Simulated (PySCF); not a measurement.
# How long does PBE0 take for C18H19OP?

C18H19OP (SMILES O=P(C1=CCCCC1)(c1ccccc1)c1ccccc1) has 39 atoms, and is taken here as neutral and with spin multiplicity 1. An NMR calculation at the PBE0/pcSseg-2 level (993 basis functions) needed 2.7 min in PySCF, on 4 threads of an Arm Neoverse V1.

Neighbour distances: P–O 1.50 Å, C–P 1.81 to 1.82 Å, C–C 1.34 to 1.53 Å, C–H 1.09 to 1.11 Å. NMR calculations, computed with PySCF 2.14.0 (with in-house routines). Settings: pcSseg-2 (993 functions); density fitting. Each run used 4 threads of an Arm Neoverse V1.

| Method | Mean C shielding (ppm) | Mean H shielding (ppm) | HOMO–LUMO gap (eV) | Wall time |
| --- | --- | --- | --- | --- |
| KT3 | 73.2 | 26.17 | 4.20 | 84 s |
| PBE0 | 67.1 | 25.93 | 6.19 | 2.7 min |

No ratio is drawn from the two times, since the runs differ in settings.

Each time is the wall time of a single run on a host shared with other jobs, which makes it rough. Results belong to these settings; their convergence is not shown here.
